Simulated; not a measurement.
# Timings for TiAl9: PBE, MP2 and more

TiAl9 has 10 atoms, and is taken here as neutral and with spin multiplicity 4, which need not be its ground state. A run at the MP2/def2-SVP level (193 basis functions) took 41 s, on 4 threads of an Arm Neoverse V1, building on an earlier run. Every run below took under five minutes.

Neighbour distances: Ti–Al 2.61 to 3.50 Å, Al–Al 2.56 to 2.94 Å. Single points, computed with an electronic-structure code. Settings: unrestricted; no search from other starts. Each one ran with 4 threads of an Arm Neoverse V1.

| Method | Basis | Energy (hartree) | Correlation energy (hartree) | Wall time | Notes |
| --- | --- | --- | --- | --- | --- |
| PBE-D4 | def2-TZVP (378 functions) | −3030.09748 | – | 40 s | started from an earlier run |
| r²SCAN-D4 | def2-TZVP (378 functions) | −3031.20974 | – | 4.2 min | started from an earlier run |
| HF | 6-31G (144 functions) | −3025.25475 | – | 31 s |  |
| B3LYP-D4 | 6-31G (144 functions) | −3031.23564 | – | 38 s |  |
| BHLYP-D4 | def2-TZVP (378 functions) | −3031.34737 | – | 2.7 min | started from an earlier run |
| PBE0-D4 | def2-TZVP (378 functions) | −3030.26211 | – | 2.4 min | started from an earlier run |
| MP2 | def2-SVP (193 functions) | −3025.59841 | −0.83472 | 41 s | 50 frozen orbitals; started from an earlier run |

At the same numerical settings on the same kind of machine, B3LYP-D4/6-31G took about 1.2 times as long as HF/6-31G. No ratio to HF/6-31G is drawn for BHLYP-D4/def2-TZVP, PBE0-D4/def2-TZVP or MP2/def2-SVP, since the runs differ in settings. ⟨S²⟩ of the unrestricted determinant reaches 5.84, against 3.75 for a pure spin state.

The MP2/def2-SVP run was launched with `dft run in.yaml --threads 4 --pin off --events-out ev --progress --plain --max-ram 6963MiB`.

Each time is the wall time of a single run on a shared host, where other jobs can slow it. The times of the program are those of a development build of December 2026. Results belong to these settings; their convergence is not shown here.
